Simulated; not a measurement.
How long does RPA@PBE take for C6H11CuN2?

C6H11CuN2 has 20 atoms, and is taken here as neutral and with spin multiplicity 1. A run at the RPA@PBE/def2-TZVP level (359 basis functions) finished in 22 s, on 4 threads of an Arm Neoverse V1, building on an earlier run. Every run below took under a minute.

Neighbour distances include: Cu–N 1.98 Å, Cu–C 1.93 to 2.39 Å, C–N 1.33 to 1.43 Å, C–C 1.26 to 1.50 Å. Single points, run with an electronic-structure code. Settings: no search from other starts. Each one ran with 4 threads of an Arm Neoverse V1.

Method      Basis                      Energy (hartree)  Correlation energy (hartree)  HOMO–LUMO gap (eV)  Dipole (D)  Wall time  Notes
PBE-D4      def2-TZVP (359 functions)  −1984.71069       –                             2.60                0.21        8.5 s      started from an earlier run; also forces
r²SCAN-D4   def2-TZVP (359 functions)  −1985.17187       –                             2.88                –           13 s       started from an earlier run
HF          STO-3G (69 functions)      −1958.56148       –                             9.68                –           0.90 s
HSE06-D4    def2-TZVP (359 functions)  −1984.69785       –                             3.85                –           14 s       started from an earlier run
PBE0-D4     def2-TZVP (359 functions)  −1984.72159       –                             4.63                –           14 s       started from an earlier run
r²SCAN0-D4  def2-TZVP (359 functions)  −1985.06243       –                             4.83                –           18 s       started from an earlier run
MP2         def2-TZVP (359 functions)  −1983.35870       −1.89634                      –                   –           21 s       17 frozen orbitals; started from an earlier run
RPA@PBE     def2-TZVP (359 functions)  −1984.15457       −2.81950                      –                   –           22 s       17 frozen orbitals; started from an earlier run

No ratio to PBE-D4/def2-TZVP is drawn for the higher levels, since the runs differ in settings.

The RPA@PBE/def2-TZVP run was launched with:
    dft run in.yaml --threads 4 --pin off --events-out ev --progress --plain --max-ram 4787MiB

Times are wall-clock times, each measured once on a shared host, where other jobs can slow it. The times of the program are those of a development build of December 2026. The results hold for the settings shown, and need not be converged.
